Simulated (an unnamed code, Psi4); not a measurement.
CrO2F2: PBE, CCSD(T) and more

CrO2F2 (SMILES [O]=[Cr](=[O])([F])[F]) has 5 atoms, and is taken here as neutral and with spin multiplicity 1. A run at the CCSD(T)/def2-TZVPP level (188 basis functions) finished in Psi4, on 2 threads of an Intel Xeon 6975P-C (Granite Rapids).

Neighbour distances: Cr–F 1.70 Å, Cr–O 1.53 Å. Single points, run with the unnamed code. Each one ran with 4 threads of an Intel Xeon 6975P-C (Granite Rapids).

Method     Basis                       Energy (hartree)  Correlation energy (hartree)  HOMO–LUMO gap (eV)  Dipole (D)  Wall time  Notes
LDA        def2-TZVPP (188 functions)  −1390.38498       –                             3.02                –           0.60 s
BLYP-D4    def2-TZVPP (188 functions)  −1394.96290       –                             3.04                –           0.95 s
B97M-V     def2-TZVPP (188 functions)  −1394.50767       –                             3.44                –           2.6 s
r²SCAN-D4  def2-TZVPP (188 functions)  −1394.72999       –                             3.36                0.07        1.6 s      also forces
HSE06-D4   def2-TZVPP (188 functions)  −1394.25133       –                             4.77                –           1.6 s
PBE0-D4    def2-TZVPP (188 functions)  −1394.27243       –                             5.57                –           1.2 s
ωB97X-V    def2-TZVPP (188 functions)  −1394.56020       –                             10.32               –           3.0 s
PBE-QIDH   def2-TZVPP (188 functions)  −1394.14645       –                             –                   –           2.9 s      9 frozen orbitals
MP2        def2-QZVPP (321 functions)  −1393.92377       −2.04425                      –                   –           30 s       9 frozen orbitals
RPA@PBE    def2-TZVPP (188 functions)  −1394.20391       −2.48771                      –                   –           2.6 s      9 frozen orbitals

On like hardware and at like settings, PBE0-D4/def2-TZVPP took about 0.48 times as long as B97M-V/def2-TZVPP, PBE-QIDH/def2-TZVPP about 1.1 times and RPA@PBE/def2-TZVPP about as long. A ratio under one can come from fewer iterations or a quieter host. No ratio to B97M-V/def2-TZVPP is drawn for MP2/def2-QZVPP, since the runs differ in settings.

Neighbour distances: Cr–F 1.70 Å, Cr–O 1.53 Å. Single points, run with Psi4 1.11. Settings: density fitting. Each one ran with 2 threads of an Intel Xeon 6975P-C (Granite Rapids).

Method     Basis                       Energy (hartree)  Correlation energy (hartree)  HOMO–LUMO gap (eV)  Dipole (D)  Notes
PBE-D4     def2-TZVPP (188 functions)  −1394.37186       –                             3.08                0.12
r²SCAN-D4  def2-TZVPP (188 functions)  −1394.72950       –                             3.36                0.08
B3LYP-D4   def2-TZVPP (188 functions)  −1394.87716       –                             5.03                0.04
MP2        def2-QZVPP (321 functions)  −1393.92298       −2.04353                      –                   –           9 frozen orbitals; density fitting for correlation
CCSD(T)    def2-TZVPP (188 functions)  −1393.63685       −1.79584                      –                   –           9 frozen orbitals; density fitting for correlation

No ratio to PBE-D4/def2-TZVPP is drawn for the higher levels, since the runs differ in settings.

The CCSD(T)/def2-TZVPP run was launched with:
    psi4 job.inp job.out -n 2

Times are wall-clock times, each measured once on a shared host, where other jobs can slow it. The unnamed code was a development build of December 2026, and later builds may differ in speed. Unless noted, its times include a search for a lower state from other starts. The results hold for the settings shown, and need not be converged.
